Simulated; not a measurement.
What PBE and r²SCAN cost for ScCl3

The system is a crystal of composition ScCl3. A run at the r²SCAN level (12 atoms, 3×3×6 k mesh) took 81 s, on 4 threads of an Arm Neoverse V1.

Cell: 12 atoms, space group P6/mmm, edges of 9.585, 9.585 and 4.991 Å, angles of 90°, 90° and 120°, 33.09 Å³ per atom. Single points with forces and stress, run with an electronic-structure code. Settings: no spin polarisation. Each one ran with 4 threads of an Arm Neoverse V1.

Method  Basis        k mesh  Gap (eV)  Pressure (GPa)  Largest force (eV/Å)  Wall time  Notes
LDA     PAW, 420 eV  3×3×6   2.51      −3.0            0.219                 45 s       also bands on a path, DOS and populations
PBE     PAW, 420 eV  3×3×4   2.67      0.0             0.007                 3.8 s
r²SCAN  PAW, 500 eV  3×3×6   3.08      −0.6            0.041                 81 s       also bands on a path, DOS, populations and fields on a grid

No ratio to PBE is drawn for r²SCAN, since the runs differ in settings.

The r²SCAN run was launched with:
    dft run input.yaml --threads 4 --pin off --max-ram 8192MiB --backend cpu --events-out ev --progress --plain --runs-dir out

Each time is the wall time of a single run on a host shared with other jobs, which makes it rough. The program was a development build of December 2026, and later builds may differ in speed. Gaps are read on the k mesh, which can miss the band edges. Results belong to these settings; their convergence is not shown here.
